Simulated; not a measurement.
# Timings for H2Se: PBE, RPA@PBE and more

H2Se has 3 atoms, and is taken here with a charge of −1 and with spin multiplicity 2. A run at the RPA@PBE/def2-TZVPP level (76 basis functions) finished in 1.5 s, on 1 thread of an Arm Neoverse V2. Every run below took under ten seconds.

Neighbour distances: Se–H 1.47 Å. No bond of normal length joins HSe and H, which come within 2.27 Å. Single points, run with an electronic-structure code. Settings: def2-TZVPP (76 functions); unrestricted. Each run used 1 thread of an Arm Neoverse V2.

| Method | Energy (hartree) | Correlation energy (hartree) | Wall time | Notes |
| --- | --- | --- | --- | --- |
| PBE | −2402.34591 | – | 0.98 s |  |
| SVWN5 | −2399.27816 | – | 0.54 s |  |
| r²SCAN | −2402.70048 | – | 2.1 s |  |
| HF | −2400.94652 | – | 0.50 s |  |
| B3LYP | −2402.75448 | – | 1.3 s |  |
| CAM-B3LYP | −2402.83439 | – | 1.4 s |  |
| PBE0-D4 | −2402.42387 | – | 1.2 s |  |
| B2PLYP | −2402.32440 | – | 1.9 s | 9 frozen orbitals |
| MP2 | −2401.24056 | −0.29402 | 0.62 s | 9 frozen orbitals |
| RPA@PBE | −2401.40255 | −0.47724 | 1.5 s | 9 frozen orbitals |

No ratio to PBE is drawn for the higher levels, because of searches for a lower state.

The RPA@PBE run was launched with `dft run in.yaml --threads 1 --pin off --max-ram 3480MiB --events-out events.jsonl --progress --plain --runs-dir runs`.

Times are wall-clock times, each measured once on a shared host, where other jobs can slow it. The program was a development build of December 2026, and later builds may differ in speed. Unless noted, its times include a search for a lower state from other starts. The results hold for the settings shown, and need not be converged.
